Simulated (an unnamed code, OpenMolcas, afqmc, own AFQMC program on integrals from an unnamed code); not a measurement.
# Timings for GeNH3: PBE, CCSDT(Q) and more

GeNH3 has 5 atoms, and is taken here with a charge of +1 and with spin multiplicity 2. A run at the CCSDT(Q)/cc-pVDZ level (56 basis functions) took 38 s in the unnamed code, on one NVIDIA H100 GPU and 1 thread of an AMD EPYC 7R13 (Zen 3).

Neighbour distances: Ge–N 1.89 Å, Ge–H 1.54 Å. Single points, run with the unnamed code. Settings: cc-pVDZ (56 functions).

| Method | Energy (hartree) | Correlation energy (hartree) | Wall time | Hardware | Notes |
| --- | --- | --- | --- | --- | --- |
| PBE | −2132.60671 | – | 15 s | 1 thread, Arm Neoverse V2 | unrestricted |
| revPBE | −2132.82325 | – | 15 s | 1 thread, Arm Neoverse V2 | unrestricted |
| r²SCAN | −2132.94947 | – | 25 s | 1 thread, Arm Neoverse V2 | unrestricted |
| HF | −2131.06957 | – | 5.5 s | 1 thread, Arm Neoverse V2 | unrestricted |
| B3LYP | −2133.03734 | – | 6.0 s | 1 thread, Arm Neoverse V2 | unrestricted |
| PBE0 | −2132.65916 | – | 7.0 s | 1 thread, Arm Neoverse V2 | unrestricted |
| ωB97M-V | −2132.83277 | – | 41 s | 1 thread, Arm Neoverse V2 | unrestricted |
| B2PLYP | −2132.50841 | – | 11 s | 1 thread, Arm Neoverse V2 | 15 frozen orbitals; unrestricted |
| MP2 | −2131.24254 | −0.20623 | 9.5 s | 1 thread, Arm Neoverse V2 | 10 frozen orbitals; restricted open-shell |
| RPA@PBE | −2131.41983 | −0.42489 | 14 s | 1 thread, Arm Neoverse V2 | 15 frozen orbitals; unrestricted |
| SC-NEVPT2(3,4) | −2131.22276 | – | 12 s | 1 thread, Arm Neoverse V2 | frozen core; restricted open-shell; density fitting |
| CCSDT(Q) | −2131.29131 | −0.25499 | 38 s | 1 × NVIDIA H100 + 1 thread, AMD EPYC 7R13 (Zen 3) | 15 frozen orbitals; restricted open-shell |

No ratio to PBE is drawn for the higher levels, because of different hardware or settings or searches for a lower state. ⟨S²⟩ of the unrestricted determinant reaches 1.61, against 0.75 for a pure spin state. The T1 diagnostic reaches 0.078, so coupled cluster is less dependable here than usual.

The geometry is the same as above. Single point, run with afqmc (an in-house AFQMC program). Settings: cc-pVDZ (56 functions); restricted open-shell; 11 correlated electrons; integrals made beforehand. AFQMC/CISD (phaseless, with the CISD trial state; statistical error 0.19 millihartree) result: energy −2131.28900 hartree.

Another geometry was used too. Neighbour distances: Ge–N 1.73 Å, Ge–H 1.50 Å. Single point, computed with OpenMolcas 26.06. Settings: ANO-R0 (26 functions); restricted open-shell; DKH3. CCSD (10 frozen orbitals) result: energy −2152.49197 hartree.

The CCSDT(Q)/cc-pVDZ run was launched with `dft run in.yaml --threads 1 --pin off --events-out ev --progress --plain --max-ram 16896MiB --backend cuda --devices 0, --max-vram 18GiB`.

Times are wall-clock times, each measured once on a host shared with other jobs, which makes it rough. Other jobs may have used the GPU too. The unnamed code was a development build of December 2026, and later builds may differ in speed. Unless noted, its times include a search for a lower state from other starts. Results belong to these settings; their convergence is not shown here.
